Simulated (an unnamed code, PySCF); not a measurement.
# C8H7F: results and run times by method

C8H7F (SMILES FC1=CC2C3C=CC1C32) has 16 atoms, and is taken here as neutral and with spin multiplicity 1. A run at the CCSD(T)/def2-SVP level (161 basis functions) needed 70 s in the unnamed code, on 4 threads of an Arm Neoverse V1.

Neighbour distances: C–F 1.33 Å, C–C 1.34 to 1.58 Å, C–H 1.09 to 1.10 Å. Single points, computed with the unnamed code. Each run used 4 threads of an Arm Neoverse V1.

| Method | Basis | Energy (hartree) | Correlation energy (hartree) | Wall time | Notes |
| --- | --- | --- | --- | --- | --- |
| MP2 | def2-TZVPP (377 functions) | −408.03637 | −1.52430 | 17 s | 9 frozen orbitals |
| CCSD(T) | def2-SVP (161 functions) | −407.39814 | −1.34240 | 70 s | 9 frozen orbitals |

No ratio is drawn from the two times, since the runs differ in settings.

Neighbour distances: C–F 1.33 Å, C–C 1.34 to 1.58 Å, C–H 1.09 to 1.10 Å. NMR calculation, computed with PySCF 2.14.0 (with in-house routines). Settings: pcSseg-1 (188 functions); density fitting; revPBE. Result: mean C shielding 90.1 ppm, mean H shielding 27.53 ppm, HOMO–LUMO gap 4.46 eV.

Another geometry was used too. Neighbour distances: C–F 1.34 Å, C–C 1.33 to 1.56 Å, C–H 1.07 to 1.09 Å. Single point, run with the unnamed code. Settings: def2-SVP (161 functions); no search from other starts. r²SCAN-D4 took 2.6 s on 4 threads of an Arm Neoverse V1. Result: energy −408.29385 hartree.

The CCSD(T)/def2-SVP run was launched with `dft run input.yaml --threads 4 --pin off --max-ram 7830MiB --events-out events.jsonl --progress --plain --runs-dir runs`.

Times are wall-clock times, each measured once on a shared host, where other jobs can slow it. The unnamed code was a development build of December 2026, and later builds may differ in speed. Unless noted, its times include a search for a lower state from other starts. The results hold for the settings shown, and need not be converged.
